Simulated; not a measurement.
# What HF and r²SCAN cost for C5H7FO

C5H7FO (SMILES CC(F)=C1COC1) has 14 atoms, and is taken here as neutral and with spin multiplicity 1. A run at the r²SCAN-D4/def2-SVP level (133 basis functions) needed 0.52 s, on 4 threads of an AMD EPYC 9R45 (Zen 5).

Neighbour distances: C–F 1.36 Å, C–O 1.43 Å, C–C 1.32 to 1.50 Å, C–H 1.08 to 1.10 Å. Single points, computed with an electronic-structure code. Hardware for each run: 4 threads of an AMD EPYC 9R45 (Zen 5).

| Method | Basis | Energy (hartree) | Wall time | Notes |
| --- | --- | --- | --- | --- |
| r²SCAN-D4 | def2-SVP (133 functions) | −369.26423 | 0.52 s | no search from other starts |
| HF | STO-3G (42 functions) | −362.93110 | 0.10 s |  |

No cost ratio is given, since the runs differ in settings.

The r²SCAN-D4/def2-SVP run was launched with `dft run input.yaml --threads 4 --pin off --max-ram 7830MiB --events-out events.jsonl --progress --plain --runs-dir runs`.

Each time is the wall time of a single run on a host shared with other jobs, which makes it rough. The times of the program are those of a development build of December 2026. Unless noted, its times include a search for a lower state from other starts. Results belong to these settings; their convergence is not shown here.
